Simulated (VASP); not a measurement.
# The cost of calculations on Hg2Cd

The system is a crystal of composition Hg2Cd. A run at the r²SCAN level (3 atoms, 6×6×6 k mesh) needed 4.1 min in VASP, with 1 MPI rank on an Intel Xeon Platinum 8259CL (Cascade Lake).

Cell: 3 atoms, space group I4/mmm, edges of 5.349 Å, angles of 134.9°, 134.9° and 65.7°, 25.24 Å³ per atom. Single points with forces and stress, computed with VASP 6.6.1. Settings: no spin polarisation.

| Method | Basis | k mesh | Gap (eV) | Pressure (GPa) | Largest force (eV/Å) | Wall time | Hardware |
| --- | --- | --- | --- | --- | --- | --- | --- |
| PBE | PAW (Cd, Hg), 520 eV | 9×9×9 | none | 0.1 | 0.005 | 2.8 min | 1 MPI rank, AMD EPYC 7R43 (Zen 3) |
| RPBE | PAW (Cd_GW, Hg_sv_GW), 550 eV | 9×9×9 | none | 2.0 | 0.005 | 3.0 min | 1 MPI rank, Intel Xeon Platinum 8559C (Emerald Rapids) |
| r²SCAN | PAW (Cd, Hg), 520 eV | 6×6×6 | none | −1.7 | 0.025 | 4.1 min | 1 MPI rank, Intel Xeon Platinum 8259CL (Cascade Lake) |

No ratio to PBE is drawn for r²SCAN, since the runs differ in hardware and settings. The time of r²SCAN includes a first step with PBE, which took 52 s.

Each step of the r²SCAN run was launched with `mpirun -np 1 vasp_std > vasp.out`.

Times are wall-clock times, each measured once on a host shared with other jobs, which makes it rough. The results hold for the settings shown, and need not be converged.
